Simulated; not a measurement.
# What HF and r²SCAN cost for C2H9BS

C2H9BS (SMILES [BH3-][SH+]CC) has 13 atoms, and is taken here as neutral and with spin multiplicity 1. A run at the r²SCAN-D4/def2-SVP level (105 basis functions) needed 1.5 s, on 2 threads of an Arm Neoverse V2.

Neighbour distances include: C–S 1.84 Å, B–S 2.00 Å, C–C 1.52 Å, S–H 1.34 Å. Single points, computed with an electronic-structure code. Each one ran with 2 threads of an Arm Neoverse V2.

| Method | Basis | Energy (hartree) | Wall time | Notes |
| --- | --- | --- | --- | --- |
| r²SCAN-D4 | def2-SVP (105 functions) | −504.34236 | 1.5 s | no search from other starts |
| HF | STO-3G (33 functions) | −497.59364 | 0.12 s |  |

No ratio is drawn from the two times, since the runs differ in settings.

The r²SCAN-D4/def2-SVP run was launched with `dft run input.yaml --threads 2 --pin off --max-ram 4350MiB --events-out events.jsonl --progress --plain --runs-dir runs`.

Each time is the wall time of a single run on a shared host, where other jobs can slow it. The times of the program are those of a development build of December 2026. Unless noted, its times include a search for a lower state from other starts. Results belong to these settings; their convergence is not shown here.
